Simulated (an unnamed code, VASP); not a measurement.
# What PBE and HSE06 cost for MnCo

The system is a crystal of composition MnCo. A relaxation of cell and atoms at the HSE06 level (2 atoms, 5×5×5 k mesh) took 4.6 min in the unnamed code, on one NVIDIA H100 GPU and 2 threads of an AMD EPYC 7R13 (Zen 3).

Starting cell: 2 atoms, space group Pm-3m, edges of 2.854 Å, angles of 90°, 11.62 Å³ per atom. Relaxations of cell and atoms, run with the unnamed code. Settings: spin-polarised.

| Method | Basis | k mesh | Relaxed volume (Å³/atom) | Gap (eV) | Net moment (μB) | Wall time | Hardware | Notes |
| --- | --- | --- | --- | --- | --- | --- | --- | --- |
| PBE | PAW, 420 eV | 20×20×20 | 11.61 | none | 4.03 | 56 s | 1 thread, AMD EPYC 7R43 (Zen 3) | also populations and fields on a grid |
| r²SCAN | PAW, 500 eV | 20×20×20 | 11.47 | none | 4.04 | 4.4 min | 1 thread, Arm Neoverse V1 | also populations |
| HSE06 | PAW, 420 eV | 5×5×5 | 13.53 | none | 5.49 | 4.6 min | 1 × NVIDIA H100 + 2 threads, AMD EPYC 7R13 (Zen 3) | also fields on a grid |
| PBE0 | PAW, 420 eV | 5×5×5 | 11.72 | none | 4.00 | 1.7 min | 1 × NVIDIA H100 + 2 threads, AMD EPYC 7R13 (Zen 3) |  |

No ratio to PBE is drawn for r²SCAN, HSE06 or PBE0, since the runs differ in hardware and settings.

The cell is the same as at the start above. Single points with populations, computed with VASP 6.6.1. Settings: spin-polarised.

| Method | Basis | k mesh | Gap (eV) | Pressure (GPa) | Net moment (μB) | Hardware | Notes |
| --- | --- | --- | --- | --- | --- | --- | --- |
| PBE | PAW (Co, Mn_pv), 520 eV | 6×6×6 | none | −0.3 | 4.03 | 1 MPI rank, Intel Xeon Platinum 8488C (Sapphire Rapids) |  |
| r²SCAN | PAW (Co, Mn_pv), 520 eV | 7×7×7 | none | −1.8 | 4.08 | 1 MPI rank, Intel Xeon Platinum 8259CL (Cascade Lake) | also bands on a path |
| HF | PAW (Co, Mn_pv), 520 eV | 5×5×5 | none | 69.0 | 4.96 | 1 MPI rank, Intel Xeon 6975P-C (Granite Rapids) |  |
| r²SCAN0 | PAW (Co, Mn_pv), 580 eV | 5×5×5 | none | 2.3 | 4.00 | 1 MPI rank, AMD EPYC 7R13 (Zen 3) | also fields on a grid |

Each step of the r²SCAN0 run was launched with `mpirun -np 1 vasp_std > vasp.out`.

Times are wall-clock times, each measured once on a shared host, where other jobs can slow it. Other jobs may have used the GPU too. The times of the unnamed code are those of a development build of December 2026. With spin, its times can include a search for a lower state. Some runs may not have reached the lowest state. Results belong to these settings; their convergence is not shown here.
